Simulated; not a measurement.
What PBE and CCSD(T) cost for C2H10AlN

C2H10AlN has 14 atoms, and is taken here as neutral and with spin multiplicity 1. A run at the CCSD(T)/def2-TZVPP level (275 basis functions) needed 2.6 min, on 4 threads of an Arm Neoverse V2. Every run below took under five minutes.

Neighbour distances include: Al–N 1.91 Å, Al–C 2.18 Å, C–N 1.45 Å, Al–H 1.59 to 1.79 Å. The geometry comes from a search for a transition state. Single points, run with an electronic-structure code. Hardware for each run: 4 threads of an Arm Neoverse V2.

Method     Basis                       Energy (hartree)  Correlation energy (hartree)  HOMO–LUMO gap (eV)  Wall time  Notes
BLYP-D4    def2-TZVPP (275 functions)  −379.37929        –                             –                   2.3 s
PBE-D4     def2-TZVPP (275 functions)  −379.11600        –                             –                   2.1 s
B97M-V     def2-TZVPP (275 functions)  −379.37499        –                             –                   9.5 s
r²SCAN-D4  def2-TZVPP (275 functions)  −379.32876        –                             –                   4.4 s
HF         STO-3G (34 functions)       −373.31467        –                             –                   0.10 s
B3LYP-D4   def2-TZVPP (275 functions)  −379.48724        –                             –                   2.2 s
PBE0-D4    def2-TZVPP (275 functions)  −379.15965        –                             7.10                3.0 s
ωB97M-V    def2-TZVPP (275 functions)  −379.32747        –                             –                   8.5 s
PBE-QIDH   def2-TZVPP (275 functions)  −379.04639        –                             –                   6.0 s      8 frozen orbitals
MP2        def2-QZVPP (541 functions)  −378.69139        −0.74747                      –                   26 s       8 frozen orbitals
RPA@PBE    def2-TZVPP (275 functions)  −379.09780        −1.21458                      –                   6.0 s      8 frozen orbitals
CCSD(T)    def2-TZVPP (275 functions)  −378.70959        −0.78021                      –                   2.6 min    8 frozen orbitals

At the same numerical settings on the same kind of machine, PBE-QIDH/def2-TZVPP took about 2.9 times as long as PBE-D4/def2-TZVPP, RPA@PBE/def2-TZVPP about 2.9 times and CCSD(T)/def2-TZVPP about 74 times. No ratio to PBE-D4/def2-TZVPP is drawn for MP2/def2-QZVPP, since the runs differ in settings.

The CCSD(T)/def2-TZVPP run was launched with:
    dft run in.yaml --threads 4 --pin off --events-out ev --progress --plain --max-ram 9574MiB

Each time is the wall time of a single run on a host shared with other jobs, which makes it rough. The program was a development build of December 2026, and later builds may differ in speed. Unless noted, its times include a search for a lower state from other starts. Results belong to these settings; their convergence is not shown here.
